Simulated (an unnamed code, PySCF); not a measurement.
# NHO: results and run times by method

NHO has 3 atoms, and is taken here with a charge of +1 and with spin multiplicity 2. A run at the CCSD(T)/def2-QZVPP level (144 basis functions) took 21 s in the unnamed code, on 4 threads of an Arm Neoverse V1.

Neighbour distances: N–O 1.31 Å, O–H 0.97 Å. Single points, computed with the unnamed code. Settings: unrestricted.

| Method | Basis | Energy (hartree) | Correlation energy (hartree) | Wall time | Hardware | Notes |
| --- | --- | --- | --- | --- | --- | --- |
| PBE | cc-pVDZ (33 functions) | −129.94167 | – | 0.67 s | 1 thread, AMD EPYC 7R13 (Zen 3) |  |
| r²SCAN | cc-pVDZ (33 functions) | −130.00625 | – | 0.88 s | 1 thread, AMD EPYC 7R13 (Zen 3) |  |
| HF | cc-pVDZ (33 functions) | −129.43236 | – | 0.18 s | 1 thread, AMD EPYC 7R13 (Zen 3) |  |
| B3LYP | cc-pVDZ (33 functions) | −130.06787 | – | 0.46 s | 1 thread, AMD EPYC 7R13 (Zen 3) |  |
| PBE0 | cc-pVDZ (33 functions) | −129.92795 | – | 0.55 s | 1 thread, AMD EPYC 7R13 (Zen 3) |  |
| ωB97M-V | cc-pVDZ (33 functions) | −130.03265 | – | 1.6 s | 1 thread, AMD EPYC 7R13 (Zen 3) |  |
| B2PLYP | cc-pVDZ (33 functions) | −129.96378 | – | 0.79 s | 1 thread, AMD EPYC 7R13 (Zen 3) | 2 frozen orbitals |
| RPA@PBE | cc-pVDZ (33 functions) | −129.91029 | −0.51483 | 1.2 s | 1 thread, AMD EPYC 7R13 (Zen 3) | 2 frozen orbitals |
| CCSD(T) | cc-pVDZ (33 functions) | −129.77337 | −0.34101 | 2.1 s | 1 thread, AMD EPYC 7R13 (Zen 3) | 2 frozen orbitals |
| CCSD(T) | def2-QZVPP (144 functions) | −129.92046 | −0.43866 | 21 s | 4 threads, Arm Neoverse V1 | 2 frozen orbitals |
| CCSDT(Q) | cc-pVDZ (33 functions) | −129.77877 | −0.34641 | 13 s | 1 thread, AMD EPYC 7R13 (Zen 3) | 2 frozen orbitals |
| CCSDTQ | cc-pVDZ (33 functions) | −129.77805 | −0.34569 | 85 s | 1 × NVIDIA H100 + 2 threads, AMD EPYC 7R13 (Zen 3) | 2 frozen orbitals |

No ratio to PBE/cc-pVDZ is drawn for the higher levels, because of different hardware or settings or searches for a lower state. ⟨S²⟩ of the unrestricted determinant reaches 1.23, against 0.75 for a pure spin state. CCSDTQ/cc-pVDZ lies 4.68 millihartree below CCSD(T)/cc-pVDZ. The T1 diagnostic reaches 0.087, so coupled cluster is less dependable here than usual.

Another geometry was used too. Neighbour distances: N–O 1.17 Å, O–H 1.03 Å. Single points, computed with PySCF 2.14.0 (with in-house routines). Settings: unrestricted. Each run used 1 thread of an Arm Neoverse V1.

| Method | Basis | Energy (hartree) | Correlation energy (hartree) | Notes |
| --- | --- | --- | --- | --- |
| OPBE | def2-TZVP (68 functions) | −130.07933 | – | density fitting |
| HF | jun-cc-pV(T+d)Z (92 functions) | −129.49456 | – | density fitting |
| PBE0-D3(BJ) | jun-cc-pV(T+d)Z (92 functions) | −129.98894 | – | density fitting |
| MP2 | jun-cc-pV(T+d)Z (92 functions) | −129.87518 | −0.38056 | 2 frozen orbitals |
| CCSD(T) | jun-cc-pV(T+d)Z (92 functions) | −129.90700 | −0.41238 | 2 frozen orbitals |

No ratio to OPBE/def2-TZVP is drawn for PBE0-D3(BJ)/jun-cc-pV(T+d)Z, MP2/jun-cc-pV(T+d)Z or CCSD(T)/jun-cc-pV(T+d)Z, since the runs differ in settings. MP2/jun-cc-pV(T+d)Z gives 92 % of the correlation energy of CCSD(T)/jun-cc-pV(T+d)Z.

The CCSD(T)/def2-QZVPP run was launched with `dft run in.yaml --threads 4 --pin off --events-out ev --progress --plain --max-ram 9574MiB`.

Times are wall-clock times, each measured once on a host shared with other jobs, which makes it rough. Other jobs may have used the GPU too. The unnamed code was a development build of December 2026, and later builds may differ in speed. Unless noted, its times include a search for a lower state from other starts. The results hold for the settings shown, and need not be converged.
